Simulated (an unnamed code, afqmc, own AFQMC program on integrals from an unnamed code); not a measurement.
# How long does CCSD(T) take for C3H9AlN?

C3H9AlN has 14 atoms, and is taken here as neutral and with spin multiplicity 2. A run at the CCSD(T)/def2-TZVPP level (292 basis functions) finished in 23 s in the unnamed code, on one NVIDIA H100 GPU and 1 thread of an AMD EPYC 7R13 (Zen 3).

Neighbour distances: Al–N 1.80 Å, Al–C 1.98 Å, C–N 1.44 Å, C–H 1.10 to 1.11 Å. Single points, computed with the unnamed code. Settings: unrestricted. Hardware for each run: one NVIDIA H100 GPU and 1 thread of an AMD EPYC 7R13 (Zen 3).

| Method | Basis | Energy (hartree) | Correlation energy (hartree) | Wall time | Notes |
| --- | --- | --- | --- | --- | --- |
| PBE | def2-TZVP (215 functions) | −416.59557 | – | 3.0 s |  |
| r²SCAN | def2-TZVP (215 functions) | −416.83810 | – | 3.8 s |  |
| B3LYP | def2-TZVP (215 functions) | −417.00354 | – | 4.2 s |  |
| PBE0 | def2-TZVP (215 functions) | −416.64347 | – | 4.8 s |  |
| ωB97M-V | def2-TZVP (215 functions) | −416.85152 | – | 7.5 s |  |
| B2PLYP | def2-TZVP (215 functions) | −416.68505 | – | 4.8 s | 9 frozen orbitals |
| MP2 | def2-QZVPP (568 functions) | −416.14775 | −0.85754 | 9.5 s | 9 frozen orbitals |
| CCSD(T) | def2-TZVPP (292 functions) | −416.16371 | −0.88905 | 23 s | 9 frozen orbitals |

No ratio to PBE/def2-TZVP is drawn for the higher levels, because of different settings or searches for a lower state.

The geometry is the same as above. Single point, run with afqmc (an in-house AFQMC program). Settings: def2-SVP (119 functions); unrestricted; 29 correlated electrons; integrals made beforehand. AFQMC/CISD (phaseless, with the CISD trial state; statistical error 0.79 millihartree) result: energy −415.73547 hartree.

The CCSD(T)/def2-TZVPP run was launched with `dft run in.yaml --threads 1 --pin off --events-out ev --progress --plain --max-ram 24576MiB --backend cuda --devices 0, --max-vram 18GiB`.

Each time is the wall time of a single run on a shared host, where other jobs can slow it. Other jobs may have used the GPU too. The times of the unnamed code are those of a development build of December 2026. Unless noted, its times include a search for a lower state from other starts. The results hold for the settings shown, and need not be converged.
